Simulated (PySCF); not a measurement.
# How long does PBE0 take for C4H8GeO3?

C4H8GeO3 (SMILES C=COC(=O)C[O][GeH3]) has 16 atoms, and is taken here as neutral and with spin multiplicity 1. An NMR calculation at the PBE0/ANO-RCC-VDZP level (165 basis functions) took 59 s in PySCF, on 1 thread of an Arm Neoverse V1. Every run below took under five minutes.

Neighbour distances include: Ge–O 1.78 Å, C–O 1.21 to 1.38 Å, C–C 1.32 to 1.51 Å, Ge–H 1.50 Å. NMR calculations, computed with PySCF 2.14.0 (with in-house routines). Settings: density fitting. Each one ran with 1 thread of an Arm Neoverse V1.

| Method | Basis | Mean C shielding (ppm) | Mean H shielding (ppm) | HOMO–LUMO gap (eV) | Wall time |
| --- | --- | --- | --- | --- | --- |
| PBE | pcSseg-1 (200 functions) | 55.1 | 26.10 | 4.28 | 66 s |
| PBE0 | ANO-RCC-VDZP (165 functions) | 66.4 | 26.49 | 6.98 | 59 s |

No ratio is drawn from the two times, since the runs differ in settings.

Times are wall-clock times, each measured once on a shared host, where other jobs can slow it. Results belong to these settings; their convergence is not shown here.
